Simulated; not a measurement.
# Timings for C3HBeZn: MP2 and CCSD(T)

C3HBeZn has 6 atoms, and is taken here as neutral and with spin multiplicity 2. A run at the CCSD(T)/def2-SVP level (87 basis functions) finished in 31 s, on 2 threads of an Intel Xeon Platinum 8375C (Ice Lake). Every run below took under a minute.

Neighbour distances include: Zn–C 2.08 Å, Be–Zn 2.20 Å, C–C 1.30 to 1.37 Å, Be–C 1.66 to 2.09 Å. Single points, run with an electronic-structure code. Settings: unrestricted. Hardware for each run: 2 threads of an Intel Xeon Platinum 8375C (Ice Lake).

| Method | Basis | Energy (hartree) | Correlation energy (hartree) | Wall time | Notes |
| --- | --- | --- | --- | --- | --- |
| MP2 | def2-TZVPP (190 functions) | −1907.80209 | −1.29527 | 29 s | 8 frozen orbitals |
| CCSD(T) | def2-SVP (87 functions) | −1906.88115 | −0.77243 | 31 s | 8 frozen orbitals |

No cost ratio is given, since the runs differ in settings. ⟨S²⟩ of the unrestricted determinant reaches 1.55, against 0.75 for a pure spin state. The T1 diagnostic reaches 0.047, so coupled cluster is less dependable here than usual.

The CCSD(T)/def2-SVP run was launched with `dft run input.yaml --threads 2 --pin off --max-ram 4350MiB --events-out events.jsonl --progress --plain --runs-dir runs`.

Times are wall-clock times, each measured once on a host shared with other jobs, which makes it rough. The times of the program are those of a development build of December 2026. Unless noted, its times include a search for a lower state from other starts. The results hold for the settings shown, and need not be converged.
